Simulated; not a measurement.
# What PBEsol and r²SCAN50 cost for AlB2H5

AlB2H5 has 8 atoms, and is taken here as neutral and with spin multiplicity 3, which need not be its ground state. A run at the r²SCAN50-D3(BJ)-ATM/6-31G level (41 basis functions) needed 3.5 s, on 2 threads of an Arm Neoverse V1. Every run below took under a minute.

Neighbour distances: Al–B 2.15 to 2.35 Å, B–B 1.53 Å, Al–H 1.58 to 1.59 Å, B–H 1.18 to 1.23 Å. Single points, computed with an electronic-structure code. Settings: unrestricted. Each run used 2 threads of an Arm Neoverse V1.

| Method | Basis | Energy (hartree) | Dipole (D) | Wall time | Notes |
| --- | --- | --- | --- | --- | --- |
| PBEsol | cc-pVDZ (71 functions) | −293.94039 | – | 2.4 s |  |
| HF | def2-TZVPD (162 functions) | −294.05802 | 0.83 | 15 s | also forces |
| r²SCAN50-D3(BJ)-ATM | 6-31G (41 functions) | −295.23910 | 1.11 | 3.5 s | scalar-relativistic; also forces |

No ratio to PBEsol/cc-pVDZ is drawn for r²SCAN50-D3(BJ)-ATM/6-31G, since the runs differ in settings.

The r²SCAN50-D3(BJ)-ATM/6-31G run was launched with `dft run in.yaml --threads 2 --pin off --events-out ev --progress --plain --max-ram 4352MiB`.

Each time is the wall time of a single run on a host shared with other jobs, which makes it rough. The times of the program are those of a development build of December 2026. Unless noted, its times include a search for a lower state from other starts. Results belong to these settings; their convergence is not shown here.
